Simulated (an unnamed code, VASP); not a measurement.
# What HSE06 cost for Mg33S31

The system is a supercell of composition Mg33S31 with a charge of +3 per cell. A run at the HSE06 level (64 atoms, 1×1×1 shifted k mesh) needed 25 s in the unnamed code, on one NVIDIA GB200 GPU and 8 threads of an Arm Neoverse V2.

Cell: 64 atoms, edges of 10.364 Å, angles of 90°, 17.39 Å³ per atom. Single point with forces, populations and analysis of states, computed with the unnamed code. Settings: plane waves to 420 eV with PAW; a 1×1×1 shifted k mesh; spin-polarised; symmetry off. HSE06 took 25 s on one NVIDIA GB200 GPU and 8 threads of an Arm Neoverse V2. Result: largest force 0.187 eV/Å.

At one k point in this cell, the results of HSE06 may be off.

The cell is the same as above. Single point with forces, stress and populations, run with VASP 6.6.1. Settings: plane waves to 400 eV with PAW (Mg, S); a 1×1×1 shifted k mesh; spin-polarised; symmetry off; PBEsol. Result: largest force 0.018 eV/Å, net moment 1.00 μB.

The HSE06 run was launched with `dft run in.yaml --threads 8 --pin off --max-ram 118750MiB --runs-dir r --events-out ev --progress --plain --backend cuda --devices 0, --max-vram 170GiB`.

Times are wall-clock times, each measured once on a shared host, where other jobs can slow it. Other jobs may have used the GPU too. The times of the unnamed code are those of a development build of December 2026. With spin, its times can include a search for a lower state. Results belong to these settings; their convergence is not shown here.
